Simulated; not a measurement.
CH2BFI: results and run times by method

CH2BFI (SMILES FB[CH+]I) has 6 atoms, and is taken here with a charge of +1 and with spin multiplicity 1. A run at the CCSD(T)/def2-TZVP level (155 basis functions) took 2.0 min, on 1 thread of an Arm Neoverse V1. Every run below took under five minutes.

Neighbour distances include: C–I 1.98 Å, B–F 1.30 Å, B–C 1.58 Å, C–H 1.10 Å. Single points, computed with an electronic-structure code. Settings: core potential. Hardware for each run: 1 thread of an Arm Neoverse V1.

Method   Basis                       Energy (hartree)  Correlation energy (hartree)  HOMO–LUMO gap (eV)  Wall time  Notes
PBE0     def2-TZVPD (191 functions)  −461.29214        –                             3.70                11 s       also forces
CCSD(T)  def2-TZVP (155 functions)   −460.58657        −0.99507                      –                   2.0 min    7 frozen orbitals

No cost ratio is given, since the runs differ in settings.

Another geometry was used too. Neighbour distances include: C–I 2.01 Å, B–F 1.27 Å, B–C 1.55 Å, C–H 1.09 Å. Single point, run with an electronic-structure code. Settings: def2-SVP (78 functions); no search from other starts; core potential. r²SCAN-D4 took 2.2 s on 1 thread of an Arm Neoverse V1. Result: energy −461.28326 hartree.

The CCSD(T)/def2-TZVP run was launched with:
    dft run input.yaml --threads 1 --pin off --max-ram 2610MiB --events-out events.jsonl --progress --plain --runs-dir runs

Each time is the wall time of a single run on a host shared with other jobs, which makes it rough. The program was a development build of December 2026, and later builds may differ in speed. Unless noted, its times include a search for a lower state from other starts. The results hold for the settings shown, and need not be converged.
